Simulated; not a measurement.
How long does r²SCAN take for GaAlSiH5F?

GaAlSiH5F has 9 atoms, and is taken here as neutral and with spin multiplicity 1. A run at the r²SCAN-D4/def2-SVP level (107 basis functions) needed 1.2 s, on 2 threads of an Intel Xeon 6975P-C (Granite Rapids). Every run below took under ten seconds.

Neighbour distances include: Ga–Si 2.67 Å, Ga–Al 2.64 Å, Ga–F 1.88 Å, Si–H 1.49 Å. Single points, computed with an electronic-structure code. Hardware for each run: 2 threads of an Intel Xeon 6975P-C (Granite Rapids).

Method     Basis                     Energy (hartree)  HOMO–LUMO gap (eV)  Wall time  Notes
r²SCAN-D4  def2-SVP (107 functions)  −2558.97948       2.32                1.2 s      no search from other starts
HF         STO-3G (46 functions)     −2526.28660       –                   0.91 s

No cost ratio is given, since the runs differ in settings.

The r²SCAN-D4/def2-SVP run was launched with:
    dft run input.yaml --threads 2 --pin off --max-ram 4350MiB --events-out events.jsonl --progress --plain --runs-dir runs

Times are wall-clock times, each measured once on a shared host, where other jobs can slow it. The program was a development build of December 2026, and later builds may differ in speed. Unless noted, its times include a search for a lower state from other starts. Results belong to these settings; their convergence is not shown here.
